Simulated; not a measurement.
# CH3NSi2: results and run times by method

CH3NSi2 (SMILES C=[Si]=[N+]=[SiH-]) has 7 atoms, and is taken here as neutral and with spin multiplicity 1. A run at the r²SCAN-D4/def2-SVP level (79 basis functions) finished in 1.7 s, on 1 thread of an Intel Xeon at 2.7 GHz.

Neighbour distances: Si–N 1.61 to 1.74 Å, Si–C 1.76 Å, Si–H 1.51 Å, C–H 1.09 Å. Single points, run with an electronic-structure code. Each one ran with 1 thread of an Intel Xeon at 2.7 GHz.

| Method | Basis | Energy (hartree) | HOMO–LUMO gap (eV) | Wall time | Notes |
| --- | --- | --- | --- | --- | --- |
| r²SCAN-D4 | def2-SVP (79 functions) | −673.15404 | 2.00 | 1.7 s | no search from other starts |
| HF | STO-3G (31 functions) | −663.85578 | – | 0.20 s |  |

No cost ratio is given, since the runs differ in settings.

The r²SCAN-D4/def2-SVP run was launched with `dft run input.yaml --threads 1 --pin off --max-ram 2610MiB --events-out events.jsonl --progress --plain --runs-dir runs`.

Each time is the wall time of a single run on a shared host, where other jobs can slow it. The program was a development build of December 2026, and later builds may differ in speed. Unless noted, its times include a search for a lower state from other starts. The results hold for the settings shown, and need not be converged.
